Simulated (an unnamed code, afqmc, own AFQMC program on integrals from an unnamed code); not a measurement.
# CW at 11 levels of theory: results, times and hardware

CW has 2 atoms, and is taken here as neutral and with spin multiplicity 3, which need not be its ground state. A run at the CCSDT(Q)/def2-TZVPP level (87 basis functions) finished in 90 s in the unnamed code, on one NVIDIA H100 GPU and 2 threads of an AMD EPYC 7R13 (Zen 3).

Neighbour distances: W–C 1.70 Å. Single points, computed with the unnamed code. Settings: def2-TZVPP (87 functions); core potential.

| Method | Energy (hartree) | Correlation energy (hartree) | Wall time | Hardware | Notes |
| --- | --- | --- | --- | --- | --- |
| PBE | −104.97261 | – | 15 s | 1 thread, AMD EPYC 7R13 (Zen 3) | unrestricted |
| r²SCAN | −104.99028 | – | 23 s | 1 thread, AMD EPYC 7R13 (Zen 3) | unrestricted |
| HF | −104.09279 | – | 6.5 s | 1 thread, AMD EPYC 7R13 (Zen 3) | unrestricted |
| B3LYP | −105.00120 | – | 3.4 s | 1 thread, AMD EPYC 7R13 (Zen 3) | unrestricted |
| PBE0 | −104.91488 | – | 3.2 s | 1 thread, AMD EPYC 7R13 (Zen 3) | unrestricted |
| ωB97M-V | −104.86080 | – | 22 s | 1 thread, AMD EPYC 7R13 (Zen 3) | unrestricted |
| B2PLYP | −104.76160 | – | 8.0 s | 1 thread, AMD EPYC 7R13 (Zen 3) | 5 frozen orbitals; unrestricted |
| RPA@PBE | −104.54715 | −0.51772 | 16 s | 1 thread, AMD EPYC 7R13 (Zen 3) | 5 frozen orbitals; unrestricted |
| CCSD(T) | −104.40237 | −0.35748 | 55 s | 1 thread, AMD EPYC 7R13 (Zen 3) | 5 frozen orbitals; restricted open-shell |
| CCSDT(Q) | −104.40582 | −0.36092 | 90 s | 1 × NVIDIA H100 + 2 threads, AMD EPYC 7R13 (Zen 3) | 5 frozen orbitals; restricted open-shell |

No ratio to PBE is drawn for the higher levels, because of different hardware or settings or searches for a lower state. ⟨S²⟩ of the unrestricted determinant reaches 3.82, against 2.00 for a pure spin state. CCSDT(Q) lies 3.45 millihartree below CCSD(T). The T1 diagnostic reaches 0.050, so coupled cluster is less dependable here than usual.

Another geometry was used too. Neighbour distances: W–C 1.71 Å. Single point, computed with afqmc (an in-house AFQMC program). Settings: def2-SVP (46 functions); restricted open-shell; 10 correlated electrons; integrals made beforehand. AFQMC/CISD (phaseless, with the CISD trial state; statistical error 0.26 millihartree) result: energy −104.28976 hartree.

Neighbour distances at the start: W–C 1.71 Å. Geometry optimisations, computed with the unnamed code. Settings: def2-TZVPP (87 functions); unrestricted; core potential. Each run used 1 thread of an Intel Xeon at 2.3 GHz.

| Method | Energy (hartree) | Dipole (D) | Wall time |
| --- | --- | --- | --- |
| PBE | −104.97281 | 4.03 | 44 s |
| r²SCAN | −104.99046 | 4.05 | 77 s |
| B3LYP | −105.00121 | 4.22 | 20 s |

No ratio to PBE is drawn for r²SCAN or B3LYP, because of possibly different numbers of steps.

The CCSDT(Q)/def2-TZVPP run was launched with `dft run in.yaml --threads 2 --pin off --events-out ev --progress --plain --max-ram 24576MiB --backend cuda --devices 0, --max-vram 18GiB`.

Each time is the wall time of a single run on a host shared with other jobs, which makes it rough. Other jobs may have used the GPU too. The unnamed code was a development build of December 2026, and later builds may differ in speed. Unless noted, its times include a search for a lower state from other starts. Results belong to these settings; their convergence is not shown here.
